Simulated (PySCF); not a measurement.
# GdNH6O3: results and run times by method

GdNH6O3 has 11 atoms, and is taken here as neutral and with spin multiplicity 1. A run at the CAM-B3LYP level (119 basis functions) took 8.3 s in PySCF, on 2 threads of an Arm Neoverse V2, building on an earlier run.

Neighbour distances: Gd–O 2.10 Å, Gd–N 2.56 Å, O–H 0.97 Å, N–H 1.03 Å. Single points with forces, computed with PySCF 2.14.0. Settings: Gd lcecp-1-SVP with ECP53, O def2-SVP, H def2-SVP, N def2-SVP (119 functions); density fitting; 7 f electrons in the core, outside the multiplicity; started from an earlier run. Each run used 2 threads of an Arm Neoverse V2.

| Method | Energy (hartree) | HOMO–LUMO gap (eV) | Dipole (D) | Wall time |
| --- | --- | --- | --- | --- |
| BP86 | −320.00723 | 4.53 | 4.19 | 6.4 s |
| PBE | −319.64253 | 4.31 | 4.17 | 6.5 s |
| M06-L | −319.90598 | 5.42 | 4.09 | 10 s |
| CAM-B3LYP | −319.81123 | 8.78 | 4.24 | 8.3 s |

No ratio to PBE is drawn for M06-L or CAM-B3LYP, because of a start from an earlier run.

The CAM-B3LYP run was launched with `OMP_NUM_THREADS=2 python run.py`.

Each time is the wall time of a single run on a shared host, where other jobs can slow it. The results hold for the settings shown, and need not be converged.
